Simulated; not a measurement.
# How long does PBE0 take for C5H3N3O3Sn?

C5H3N3O3Sn has 15 atoms, and is taken here as neutral and with spin multiplicity 3, which need not be its ground state. A run at the PBE0-D4/def2-TZVP level (409 basis functions) needed 48 s, on 4 threads of an Arm Neoverse V1. Every run below took under a minute.

Neighbour distances include: Sn–N 2.01 Å, Sn–C 2.09 Å, C–O 1.17 Å, C–N 1.21 Å. Single points, run with an electronic-structure code. Settings: def2-TZVP (409 functions); unrestricted; no search from other starts; core potential. Each one ran with 4 threads of an Arm Neoverse V1.

| Method | Energy (hartree) | Wall time | Notes |
| --- | --- | --- | --- |
| PBE-D4 | −796.07483 | 17 s | started from an earlier run |
| r²SCAN-D4 | −796.50285 | 34 s | started from an earlier run |
| PBE0-D4 | −796.07215 | 48 s |  |

No ratio to PBE-D4 is drawn for r²SCAN-D4 or PBE0-D4, because of different settings or a start from an earlier run.

The PBE0-D4 run was launched with `dft run in.yaml --threads 4 --pin off --events-out ev --progress --plain --max-ram 6963MiB`.

Times are wall-clock times, each measured once on a shared host, where other jobs can slow it. The times of the program are those of a development build of December 2026. Results belong to these settings; their convergence is not shown here.
